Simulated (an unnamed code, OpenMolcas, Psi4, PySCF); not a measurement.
# What PBE and CCSD(T) cost for NO2

NO2 has 3 atoms, and is taken here as neutral and with spin multiplicity 4, which need not be its ground state. A run at the CCSD(T)/def2-QZVPP level (171 basis functions) needed 24 s in the unnamed code, on 4 threads of an Arm Neoverse V1.

Neighbour distances: N–O 1.28 Å. Single points, run with the unnamed code.

| Method | Basis | Energy (hartree) | Correlation energy (hartree) | Wall time | Hardware | Notes |
| --- | --- | --- | --- | --- | --- | --- |
| PBE | cc-pVDZ (42 functions) | −204.77335 | – | 1.7 s | 1 thread, Intel Xeon at 2.6 GHz | unrestricted |
| r²SCAN | cc-pVDZ (42 functions) | −204.88391 | – | 3.4 s | 1 thread, Intel Xeon at 2.6 GHz | unrestricted |
| HF | cc-pVDZ (42 functions) | −203.99844 | – | 0.82 s | 1 thread, Intel Xeon at 2.6 GHz | unrestricted |
| B3LYP | cc-pVDZ (42 functions) | −204.97092 | – | 1.2 s | 1 thread, Intel Xeon at 2.6 GHz | unrestricted |
| PBE0 | cc-pVDZ (42 functions) | −204.76029 | – | 1.3 s | 1 thread, Intel Xeon at 2.6 GHz | unrestricted |
| ωB97M-V | cc-pVDZ (42 functions) | −204.91383 | – | 4.0 s | 1 thread, Intel Xeon at 2.6 GHz | unrestricted |
| B2PLYP | cc-pVDZ (42 functions) | −204.79683 | – | 1.9 s | 1 thread, Intel Xeon at 2.6 GHz | 3 frozen orbitals; unrestricted |
| MP2 | def2-SVP (42 functions) | −204.24041 | −0.44761 | 0.69 s | 1 thread, Intel Xeon at 2.6 GHz | 3 frozen orbitals; restricted open-shell; no search from other starts; also forces |
| RPA@PBE | cc-pVDZ (42 functions) | −204.66857 | −0.72500 | 2.9 s | 1 thread, Intel Xeon at 2.6 GHz | 3 frozen orbitals; unrestricted |
| SC-NEVPT2(13,8) | STO-3G (15 functions) | −201.40702 | – | 0.33 s | 1 thread, Intel Xeon at 2.6 GHz | frozen core; restricted open-shell |
| CCSD(T) | cc-pVDZ (42 functions) | −204.47747 | −0.47903 | 3.3 s | 1 thread, Intel Xeon at 2.6 GHz | 3 frozen orbitals; unrestricted |
| CCSD(T) | def2-TZVPP (93 functions) | −204.67709 | −0.60800 | 7.5 s | 1 × NVIDIA H100 + 2 threads, AMD EPYC 7R13 (Zen 3) | 3 frozen orbitals; unrestricted |
| CCSD(T) | def2-QZVPP (171 functions) | −204.73129 | −0.65329 | 24 s | 4 threads, Arm Neoverse V1 | 3 frozen orbitals; unrestricted |
| CCSDT(Q) | cc-pVDZ (42 functions) | −204.48050 | −0.48205 | 54 s | 1 thread, Intel Xeon at 2.6 GHz | 3 frozen orbitals; unrestricted |
| full CI | STO-3G (15 functions) | −201.43338 | – | 0.69 s | 1 thread, Intel Xeon at 2.6 GHz | 3 frozen orbitals; restricted open-shell; no search from other starts; also forces |

No ratio to PBE/cc-pVDZ is drawn for the higher levels, because of different hardware or settings or searches for a lower state. CCSDT(Q)/cc-pVDZ lies 3.03 millihartree below CCSD(T)/cc-pVDZ.

Another geometry was used too. Neighbour distances: N–O 1.18 Å. Single points, computed with Psi4 1.11. Settings: cc-pVTZ (90 functions); unrestricted.

| Method | Energy (hartree) | Correlation energy (hartree) | Dipole (D) | Notes |
| --- | --- | --- | --- | --- |
| PBE | −204.78895 | – | 0.09 |  |
| r²SCAN | −204.90139 | – | 0.08 |  |
| HF | −204.01743 | – | 0.09 |  |
| ωB97M-V | −204.93181 | – | 0.02 |  |
| DSD-PBEP86 | −204.67662 | – | – | 3 frozen orbitals; density fitting for correlation |
| MP2 | −204.57793 | −0.56050 | – | 3 frozen orbitals |
| MP3 | −204.59154 | −0.57411 | – | 3 frozen orbitals |
| CCSD | −204.60184 | −0.58441 | – | 3 frozen orbitals |

MP2 gives 96 % of the correlation energy of CCSD.

Neighbour distances: N–O 1.18 Å. Single points, run with PySCF 2.14.0. Settings: STO-3G (15 functions); unrestricted.

| Method | Energy (hartree) | Correlation energy (hartree) | Dipole (D) | Notes |
| --- | --- | --- | --- | --- |
| PBE | −201.88360 | – | 0.33 |  |
| r²SCAN | −202.03227 | – | 0.35 |  |
| HF | −201.21047 | – | 0.51 |  |
| PBE0 | −201.91343 | – | 0.36 |  |
| B2PLYP | −201.82865 | – | – | 3 frozen orbitals |
| MP2 | −201.28909 | −0.07862 | – | 3 frozen orbitals |
| CISD | −201.31521 | −0.10474 | – | 3 frozen orbitals |
| CCSD(T) | −201.32042 | −0.10995 | – | 3 frozen orbitals |
| CCSDT | −201.32098 | −0.11051 | – | 3 frozen orbitals |

CCSDT lies 0.56 millihartree below CCSD(T).

Neighbour distances: N–O 1.18 Å. Single points, computed with OpenMolcas 26.06.

| Method | Basis | Energy (hartree) | Dipole (D) | Notes |
| --- | --- | --- | --- | --- |
| PBE | cc-pVTZ (90 functions) | −204.78895 | 0.09 | unrestricted |
| r²SCAN | cc-pVTZ (90 functions) | −204.90137 | 0.08 | unrestricted |
| HF | cc-pVTZ (90 functions) | −204.01743 | 0.09 | unrestricted |
| B3LYP | cc-pVTZ (90 functions) | −204.99019 | 0.08 | unrestricted |
| CCSD | STO-3G (15 functions) | −201.32526 | – | 3 frozen orbitals; restricted open-shell |

The CCSD(T)/def2-QZVPP run was launched with `dft run in.yaml --threads 4 --pin off --events-out ev --progress --plain --max-ram 9574MiB`.

Times are wall-clock times, each measured once on a host shared with other jobs, which makes it rough. Other jobs may have used the GPU too. The unnamed code was a development build of December 2026, and later builds may differ in speed. Unless noted, its times include a search for a lower state from other starts. Results belong to these settings; their convergence is not shown here.
